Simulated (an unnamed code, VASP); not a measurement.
What r²SCAN cost for W5S10

The system is a slab of composition W5S10. A run at the r²SCAN+rVV10 level (15 atoms, 9×9×1 k mesh) finished in 2.8 min in the unnamed code, on 8 threads of an AMD EPYC 7R43 (Zen 3).

Starting cell: 15 atoms, edges of 3.146, 3.146 and 43.519 Å, angles of 90°, 90° and 120°. Relaxation of the atoms, computed with VASP 6.6.1. Settings: plane waves to 520 eV with PAW (S, W_sv); a 9×9×1 k mesh; no spin polarisation; PBEsol. Result: gap 1.31 eV.

Another structure of this composition: 15 atoms, edges of 5.491, 8.387 and 26.708 Å, angles of 90°, 90° and 109.1°. Single point with forces and fields on a grid, run with the unnamed code. Settings: plane waves to 500 eV with PAW (an earlier set); a 9×9×1 k mesh; no spin polarisation. r²SCAN+rVV10 took 2.8 min on 8 threads of an AMD EPYC 7R43 (Zen 3). Result: gap 2.00 eV, largest force 1.277 eV/Å.

The forces show that the atoms are well away from equilibrium.

The r²SCAN+rVV10 run was launched with:
    dft run input.yaml --threads 8 --pin off --max-ram 24576MiB --backend cpu --events-out ev --progress --plain --runs-dir out

Each time is the wall time of a single run on a shared host, where other jobs can slow it. The unnamed code was a development build of December 2026, and later builds may differ in speed. Gaps lie between the cell's highest filled and lowest empty level on the k mesh. Results belong to these settings; their convergence is not shown here.
